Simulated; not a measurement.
# Timings for TiSiH3F5: PBE, CCSD(T) and more

TiSiH3F5 (SMILES F[SiH3].[F][Ti]([F])([F])[F]) has 10 atoms, and is taken here as neutral and with spin multiplicity 1. A run at the CCSD(T)/def2-TZVPPD level (366 basis functions) finished in 31 s, on one NVIDIA H100 GPU and 2 threads of an AMD EPYC 7R13 (Zen 3). Every run below took under a minute.

Neighbour distances: Ti–F 1.74 to 1.76 Å, Si–F 1.63 Å, Si–H 1.48 Å. No bond of normal length joins SiH3F and TiF4, which come within 4.54 Å. Single points, computed with an electronic-structure code. Settings: def2-TZVPPD (366 functions). Each one ran with one NVIDIA H100 GPU and 2 threads of an AMD EPYC 7R13 (Zen 3).

| Method | Energy (hartree) | Correlation energy (hartree) | HOMO–LUMO gap (eV) | Wall time | Notes |
| --- | --- | --- | --- | --- | --- |
| PBE-D4 | −1639.74670 | – | – | 3.2 s |  |
| r²SCAN-D4 | −1640.32659 | – | – | 3.2 s |  |
| B3LYP-D4 | −1640.62399 | – | – | 2.8 s |  |
| PBE0-D4 | −1639.76357 | – | 6.81 | 2.6 s |  |
| ωB97M-V | −1640.35624 | – | – | 5.5 s |  |
| CCSD(T) | −1638.76389 | −1.90818 | – | 31 s | 15 frozen orbitals |

No ratio to PBE-D4 is drawn for the higher levels, because of a GPU on a shared host.

The CCSD(T) run was launched with `dft run in.yaml --threads 2 --pin off --events-out ev --progress --plain --max-ram 22528MiB --backend cuda --devices 0, --max-vram 18GiB`.

Each time is the wall time of a single run on a host shared with other jobs, which makes it rough. Other jobs may have used the GPU too. The times of the program are those of a development build of December 2026. Unless noted, its times include a search for a lower state from other starts. The results hold for the settings shown, and need not be converged.
